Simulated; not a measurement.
# What PBEsol and HSE06 cost for Ta24O60Cl

The system is a supercell of composition Ta24O60Cl with a charge of −1 per cell. A run at the HSE06 level (85 atoms, 1×1×1 k mesh) took 16 s, on one NVIDIA H100 GPU and 4 threads of an AMD EPYC 7R13 (Zen 3), building on an earlier run.

Cell: 85 atoms, edges of 13.272, 13.272 and 10.709 Å, angles of 90°, 90° and 50.9°, 17.22 Å³ per atom. Single points with forces, run with an electronic-structure code. Settings: no spin polarisation. Each run used one NVIDIA H100 GPU and 4 threads of an AMD EPYC 7R13 (Zen 3).
- PBEsol (plane waves to 420 eV with PAW (an earlier set); 2×2×2 shifted mesh; started from an earlier run; also populations and analysis of states): 12 s; gap 2.95 eV, largest force 0.090 eV/Å
- r²SCAN (plane waves to 500 eV with PAW (an earlier set); 1×1×1 mesh): 4.8 s; gap 3.36 eV, largest force 0.206 eV/Å
- HSE06 (plane waves to 420 eV with PAW (an earlier set); 1×1×1 mesh; started from an earlier run; also populations and analysis of states): 16 s; gap 4.31 eV, largest force 0.316 eV/Å

No ratio to PBEsol is drawn for r²SCAN or HSE06, since the runs differ in settings.

Times are wall-clock times, each measured once on a host shared with other jobs, which makes it rough. Other jobs may have used the GPU too. The times of the program are those of a development build of December 2026. Gaps lie between the cell's highest filled and lowest empty level on the k mesh. The results hold for the settings shown, and need not be converged.
